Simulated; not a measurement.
N2Cl at 11 levels of theory: results, times and hardware

N2Cl (SMILES N#N.[Cl-]) has 3 atoms, and is taken here with a charge of −1 and with spin multiplicity 1. A run at the CCSD(T)/def2-TZVPPD level (125 basis functions) needed 2.6 s, on 2 threads of an Intel Xeon 6975P-C (Granite Rapids).

Neighbour distances: N–N 1.09 Å. No bond of normal length joins Cl and N2, which come within 3.61 Å. Single points, computed with an electronic-structure code. Each one ran with 2 threads of an Intel Xeon 6975P-C (Granite Rapids).

Method     Basis                        Energy (hartree)  Correlation energy (hartree)  HOMO–LUMO gap (eV)  Wall time  Notes
BLYP-D4    def2-TZVPPD (125 functions)  −569.84868        –                             –                   0.40 s
PBE-D4     def2-TZVPPD (125 functions)  −569.55041        –                             –                   0.40 s
B97M-V     def2-TZVPPD (125 functions)  −569.72056        –                             –                   1.1 s
r²SCAN-D4  def2-TZVPPD (125 functions)  −569.76666        –                             –                   0.75 s
HF         STO-3G (19 functions)        −561.97686        –                             –                   0.05 s
B3LYP-D4   def2-TZVPPD (125 functions)  −569.88073        –                             –                   0.50 s
HSE06-D4   def2-TZVPPD (125 functions)  −569.56694        –                             –                   0.60 s
PBE0-D4    def2-TZVPPD (125 functions)  −569.58006        –                             4.47                0.50 s
B2PLYP     def2-TZVPPD (125 functions)  −569.66049        –                             –                   0.85 s     7 frozen orbitals
MP2        def2-QZVPPD (205 functions)  −569.19466        −0.62269                      –                   1.7 s      7 frozen orbitals
CCSD(T)    def2-TZVPPD (125 functions)  −569.17514        −0.61929                      –                   2.6 s      7 frozen orbitals

With matching settings and hardware, CCSD(T)/def2-TZVPPD took about 2.3 times as long as B97M-V/def2-TZVPPD. No ratio to B97M-V/def2-TZVPPD is drawn for the other higher levels, because of different settings or a very short run.

The CCSD(T)/def2-TZVPPD run was launched with:
    dft run in.yaml --threads 2 --pin off --events-out ev --progress --plain --max-ram 5222MiB

Times are wall-clock times, each measured once on a shared host, where other jobs can slow it. The times of the program are those of a development build of December 2026. Unless noted, its times include a search for a lower state from other starts. The results hold for the settings shown, and need not be converged.
